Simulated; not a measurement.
# TiNH2ClF2 at 11 levels of theory: results, times and hardware

TiNH2ClF2 (SMILES [NH2][Ti]([F])([F])[Cl]) has 7 atoms, and is taken here as neutral and with spin multiplicity 1. A run at the CCSD(T)/def2-TZVPP level (227 basis functions) took 4.5 min, on 4 threads of an Arm Neoverse V1. Every run below took under five minutes.

Neighbour distances: Ti–Cl 2.20 Å, Ti–F 1.75 Å, Ti–N 1.85 Å, N–H 1.01 Å. Single points, computed with an electronic-structure code. Hardware for each run: 4 threads of an Arm Neoverse V1.

| Method | Basis | Energy (hartree) | Correlation energy (hartree) | HOMO–LUMO gap (eV) | Dipole (D) | Wall time | Notes |
| --- | --- | --- | --- | --- | --- | --- | --- |
| LDA | def2-TZVPP (227 functions) | −1560.48603 | – | 3.39 | – | 5.5 s |  |
| BLYP-D4 | def2-TZVPP (227 functions) | −1565.73171 | – | 3.42 | – | 3.7 s |  |
| B97M-V | def2-TZVPP (227 functions) | −1565.29362 | – | 3.91 | – | 16 s |  |
| r²SCAN-D4 | def2-TZVPP (227 functions) | −1565.54861 | – | 3.84 | 3.03 | 8.5 s | also forces |
| HSE06-D4 | def2-TZVPP (227 functions) | −1565.06857 | – | 5.09 | – | 7.5 s |  |
| PBE0-D4 | def2-TZVPP (227 functions) | −1565.09536 | – | 5.88 | – | 6.5 s |  |
| ωB97X-V | def2-TZVPP (227 functions) | −1565.41468 | – | 10.57 | – | 11 s |  |
| PBE-QIDH | def2-TZVPP (227 functions) | −1564.85939 | – | – | – | 9.0 s | 13 frozen orbitals |
| MP2 | def2-QZVPP (394 functions) | −1564.26376 | −1.45718 | – | – | 29 s | 13 frozen orbitals |
| RPA@PBE | def2-TZVPP (227 functions) | −1564.70739 | −2.06368 | – | – | 16 s | 13 frozen orbitals |
| CCSD(T) | def2-TZVPP (227 functions) | −1564.18151 | −1.41491 | – | – | 4.5 min | 13 frozen orbitals |

At the same numerical settings on the same kind of machine, PBE-QIDH/def2-TZVPP took about 0.82 times as long as ωB97X-V/def2-TZVPP, and CCSD(T)/def2-TZVPP about 25 times. A ratio under one can come from fewer iterations or a quieter host. No ratio to ωB97X-V/def2-TZVPP is drawn for MP2/def2-QZVPP or RPA@PBE/def2-TZVPP, because of different settings or possibly different loads on the hosts.

The CCSD(T)/def2-TZVPP run was launched with `dft run in.yaml --threads 4 --pin off --events-out ev --progress --plain --max-ram 10444MiB`.

Each time is the wall time of a single run on a shared host, where other jobs can slow it. The times of the program are those of a development build of December 2026. Unless noted, its times include a search for a lower state from other starts. Results belong to these settings; their convergence is not shown here.
